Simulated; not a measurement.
How long does CCSD(T) take for AlSi2NH7?

AlSi2NH7 has 11 atoms, and is taken here with a charge of +1 and with spin multiplicity 1. A run at the CCSD(T)/def2-SVP level (103 basis functions) needed 2.9 s, on 2 threads of an Intel Xeon 6975P-C (Granite Rapids).

Neighbour distances include: Si–Si 2.36 Å, Si–N 1.66 Å, Al–N 1.89 Å, Si–H 1.48 to 1.49 Å. Single points, run with an electronic-structure code. Hardware for each run: 2 threads of an Intel Xeon 6975P-C (Granite Rapids).

Method   Basis                       Energy (hartree)  Correlation energy (hartree)  HOMO–LUMO gap (eV)  Wall time  Notes
PBE0     def2-TZVPD (229 functions)  −879.75895        –                             5.37                4.8 s      also forces
MP2      def2-TZVPP (255 functions)  −878.67292        −0.51200                      –                   3.6 s      16 frozen orbitals
CCSD(T)  def2-SVP (103 functions)    −878.28687        −0.48644                      –                   2.9 s      16 frozen orbitals

No ratio to PBE0/def2-TZVPD is drawn for MP2/def2-TZVPP or CCSD(T)/def2-SVP, since the runs differ in settings.

Another geometry was used too. Neighbour distances include: Si–Si 2.37 Å, Si–N 1.70 Å, Al–N 1.87 Å, Si–H 1.46 to 1.47 Å. Single point, computed with an electronic-structure code. Settings: def2-SVP (103 functions); no search from other starts. r²SCAN-D4 took 0.88 s on 2 threads of an Intel Xeon 6975P-C (Granite Rapids). Result: energy −879.71198 hartree, HOMO–LUMO gap 3.24 eV.

The CCSD(T)/def2-SVP run was launched with:
    dft run input.yaml --threads 2 --pin off --max-ram 4350MiB --events-out events.jsonl --progress --plain --runs-dir runs

Times are wall-clock times, each measured once on a shared host, where other jobs can slow it. The times of the program are those of a development build of December 2026. Unless noted, its times include a search for a lower state from other starts. The results hold for the settings shown, and need not be converged.
